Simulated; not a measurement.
# Timings for BSiH4O: HF and r²SCAN

BSiH4O (SMILES [BH3-][SiH+][O]) has 7 atoms, and is taken here as neutral and with spin multiplicity 2. A run at the r²SCAN-D4/def2-SVP level (66 basis functions) needed 5.7 s, on 1 thread of an AMD EPYC (Zen 3). Every run below took under ten seconds.

Neighbour distances: Si–O 1.51 Å, B–Si 2.03 Å, Si–H 1.46 Å, B–H 1.19 Å. Single points, computed with an electronic-structure code. Settings: unrestricted. Each one ran with 1 thread of an AMD EPYC (Zen 3).

| Method | Basis | Energy (hartree) | Wall time | Notes |
| --- | --- | --- | --- | --- |
| r²SCAN-D4 | def2-SVP (66 functions) | −391.62928 | 5.7 s | no search from other starts |
| HF | STO-3G (23 functions) | −386.04305 | 0.79 s |  |

No ratio is drawn from the two times, since the runs differ in settings.

The r²SCAN-D4/def2-SVP run was launched with `dft run input.yaml --threads 1 --pin off --max-ram 2610MiB --events-out events.jsonl --progress --plain --runs-dir runs`.

Each time is the wall time of a single run on a shared host, where other jobs can slow it. The times of the program are those of a development build of December 2026. Unless noted, its times include a search for a lower state from other starts. The results hold for the settings shown, and need not be converged.
